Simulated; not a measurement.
# The cost of calculations on CH4AuB

CH4AuB (SMILES C[BH][Au]) has 7 atoms, and is taken here as neutral and with spin multiplicity 3, which need not be its ground state. A run at the PBE0/def2-TZVPD level (153 basis functions) took 66 s, on 1 thread of an AMD EPYC (Zen 3). Every run below took under five minutes.

Neighbour distances: Au–B 2.00 Å, B–C 1.55 Å, C–H 1.10 to 1.11 Å, B–H 1.21 Å. Single point, run with an electronic-structure code. Settings: def2-TZVPD (153 functions); unrestricted; core potential. PBE0 took 66 s on 1 thread of an AMD EPYC (Zen 3). Result: energy −200.90837 hartree.

Another geometry was used too. Neighbour distances: Au–B 1.99 Å, B–C 1.58 Å, C–H 1.09 Å, B–H 1.18 Å. Single point, computed with an electronic-structure code. Settings: def2-SVP (80 functions); unrestricted; no search from other starts; core potential. r²SCAN-D4 took 14 s on 1 thread of an AMD EPYC (Zen 3). Result: energy −200.92975 hartree.

The PBE0/def2-TZVPD run was launched with `dft run input.yaml --threads 1 --pin off --max-ram 2610MiB --events-out events.jsonl --progress --plain --runs-dir runs`.

Each time is the wall time of a single run on a shared host, where other jobs can slow it. The program was a development build of December 2026, and later builds may differ in speed. Unless noted, its times include a search for a lower state from other starts. The results hold for the settings shown, and need not be converged.
